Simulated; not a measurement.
# The cost of calculations on C2H2GaSn

C2H2GaSn has 6 atoms, and is taken here with a charge of +1 and with spin multiplicity 3, which need not be its ground state. A run at the r²SCAN-D4/def2-SVP level (96 basis functions) finished in 8.1 s, on 1 thread of an Arm Neoverse V1.

Neighbour distances: Sn–C 2.30 Å, Ga–C 2.39 Å, C–C 1.29 Å, C–H 1.08 to 1.09 Å. Single points, run with an electronic-structure code. Settings: unrestricted. Hardware for each run: 1 thread of an Arm Neoverse V1.

| Method | Basis | Energy (hartree) | Wall time | Notes |
| --- | --- | --- | --- | --- |
| r²SCAN-D4 | def2-SVP (96 functions) | −2215.94528 | 8.1 s | no search from other starts; core potential |
| HF | STO-3G (57 functions) | −7939.99070 | 40 s |  |

No ratio is drawn from the two times, since the runs differ in settings. ⟨S²⟩ of the unrestricted determinant reaches 2.48, against 2.00 for a pure spin state.

The r²SCAN-D4/def2-SVP run was launched with `dft run input.yaml --threads 1 --pin off --max-ram 2610MiB --events-out events.jsonl --progress --plain --runs-dir runs`.

Each time is the wall time of a single run on a shared host, where other jobs can slow it. The times of the program are those of a development build of December 2026. Unless noted, its times include a search for a lower state from other starts. Results belong to these settings; their convergence is not shown here.
